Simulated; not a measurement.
# The cost of calculations on C2H7FOSi

C2H7FOSi (SMILES CC(F)O[SiH3]) has 12 atoms, and is taken here as neutral and with spin multiplicity 1. A run at the CCSD(T)/def2-TZVPP level (264 basis functions) finished in 53 s, on 4 threads of an AMD EPYC 9R45 (Zen 5). Every run below took under a minute.

Neighbour distances include: Si–O 1.66 Å, C–F 1.39 Å, C–O 1.38 Å, C–C 1.50 Å. Single points, computed with an electronic-structure code. Each run used 4 threads of an AMD EPYC 9R45 (Zen 5).

| Method | Basis | Energy (hartree) | Correlation energy (hartree) | HOMO–LUMO gap (eV) | Dipole (D) | Wall time | Notes |
| --- | --- | --- | --- | --- | --- | --- | --- |
| LDA | def2-TZVPP (264 functions) | −542.03863 | – | 6.43 | – | 0.55 s |  |
| BLYP-D4 | def2-TZVPP (264 functions) | −545.08180 | – | 6.64 | – | 0.80 s |  |
| B97M-V | def2-TZVPP (264 functions) | −545.00475 | – | 7.25 | – | 3.0 s |  |
| r²SCAN-D4 | def2-TZVPP (264 functions) | −544.98424 | – | 7.38 | 1.33 | 1.6 s | also forces |
| HSE06-D4 | def2-TZVPP (264 functions) | −544.72522 | – | 8.21 | – | 1.2 s |  |
| PBE0-D4 | def2-TZVPP (264 functions) | −544.74482 | – | 8.99 | – | 1.1 s |  |
| r²SCAN0-D4 | def2-TZVPP (264 functions) | −544.95024 | – | 9.52 | – | 1.6 s |  |
| PBE-QIDH | def2-TZVPP (264 functions) | −544.62399 | – | – | – | 2.0 s | 9 frozen orbitals |
| MP2 | def2-QZVPP (508 functions) | −544.25915 | −1.02903 | – | – | 8.0 s | 9 frozen orbitals |
| RPA@PBE | def2-TZVPP (264 functions) | −544.70463 | −1.56092 | – | – | 1.9 s | 9 frozen orbitals |
| CCSD(T) | def2-TZVPP (264 functions) | −544.23988 | −1.03087 | – | – | 53 s | 9 frozen orbitals |

With matching settings and hardware, PBE-QIDH/def2-TZVPP took about 0.68 times as long as B97M-V/def2-TZVPP, RPA@PBE/def2-TZVPP about 0.64 times and CCSD(T)/def2-TZVPP about 18 times. A ratio under one can come from fewer iterations or a quieter host. No ratio to B97M-V/def2-TZVPP is drawn for MP2/def2-QZVPP, since the runs differ in settings.

The CCSD(T)/def2-TZVPP run was launched with `dft run in.yaml --threads 4 --pin off --events-out ev --progress --plain --max-ram 10444MiB`.

Each time is the wall time of a single run on a shared host, where other jobs can slow it. The times of the program are those of a development build of December 2026. Unless noted, its times include a search for a lower state from other starts. Results belong to these settings; their convergence is not shown here.
